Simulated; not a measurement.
# CHBClGa: results and run times by method

CHBClGa has 5 atoms, and is taken here as neutral and with spin multiplicity 1. A run at the CCSD(T)/def2-TZVPP level (166 basis functions) took 45 s, on 2 threads of an Arm Neoverse V1. Every run below took under a minute.

Neighbour distances: Ga–C 2.02 Å, B–Cl 1.69 Å, B–C 1.36 Å, C–H 1.08 Å. Single points, computed with an electronic-structure code. Settings: def2-TZVPP (166 functions). Hardware for each run: 2 threads of an Arm Neoverse V1.

| Method | Energy (hartree) | Correlation energy (hartree) | HOMO–LUMO gap (eV) | Wall time | Notes |
| --- | --- | --- | --- | --- | --- |
| PBE-D4 | −2448.07651 | – | – | 2.0 s |  |
| r²SCAN-D4 | −2448.55494 | – | – | 4.9 s |  |
| B3LYP-D4 | −2448.71955 | – | – | 3.3 s |  |
| PBE0-D4 | −2448.15252 | – | 4.51 | 3.1 s |  |
| ωB97M-V | −2448.48806 | – | – | 9.5 s |  |
| CCSD(T) | −2446.59982 | −0.69472 | – | 45 s | 16 frozen orbitals |

At the same numerical settings on the same kind of machine, r²SCAN-D4 took about 2.4 times as long as PBE-D4, ωB97M-V about 4.6 times and CCSD(T) about 22 times.

The CCSD(T) run was launched with `dft run in.yaml --threads 2 --pin off --events-out ev --progress --plain --max-ram 4352MiB`.

Times are wall-clock times, each measured once on a host shared with other jobs, which makes it rough. The times of the program are those of a development build of December 2026. Unless noted, its times include a search for a lower state from other starts. The results hold for the settings shown, and need not be converged.
